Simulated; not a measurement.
TaH2SClF4 at 2 levels of theory: results, times and hardware

TaH2SClF4 has 9 atoms, and is taken here as neutral and with spin multiplicity 1. A geometry optimisation at the B3LYP/def2-SVP level (134 basis functions) needed 36 s, on 4 threads of an Intel Xeon Platinum 8259CL (Cascade Lake). Every run below took under a minute.

Neighbour distances at the start: Ta–Cl 2.44 Å, Ta–F 1.85 to 1.88 Å, S–H 1.35 to 1.38 Å. No bond of normal length joins TaClF4 and H2S, which come within 2.58 Å. Geometry optimisation, computed with an electronic-structure code. Settings: def2-SVP (134 functions); core potential. B3LYP took 36 s on 4 threads of an Intel Xeon Platinum 8259CL (Cascade Lake). Result: energy −1315.80360 hartree, dipole 3.49 D.

Neighbour distances at the start: Ta–Cl 2.30 Å, Ta–F 1.86 to 1.91 Å, S–H 1.36 to 1.38 Å. No bond of normal length joins TaClF4 and H2S, which come within 2.13 Å. Geometry optimisation, run with an electronic-structure code. Settings: def2-SVP (134 functions); core potential. PBE-D4 took 25 s on 4 threads of an Arm Neoverse V1. Result: energy −1315.07109 hartree, dipole 3.44 D.

The B3LYP run was launched with:
    dft run input.yaml --threads 4 --pin off --max-ram 5120MiB --backend cpu --events-out ev --progress --plain --runs-dir out

Times are wall-clock times, each measured once on a shared host, where other jobs can slow it. The program was a development build of December 2026, and later builds may differ in speed. Unless noted, its times include a search for a lower state from other starts. Results belong to these settings; their convergence is not shown here.
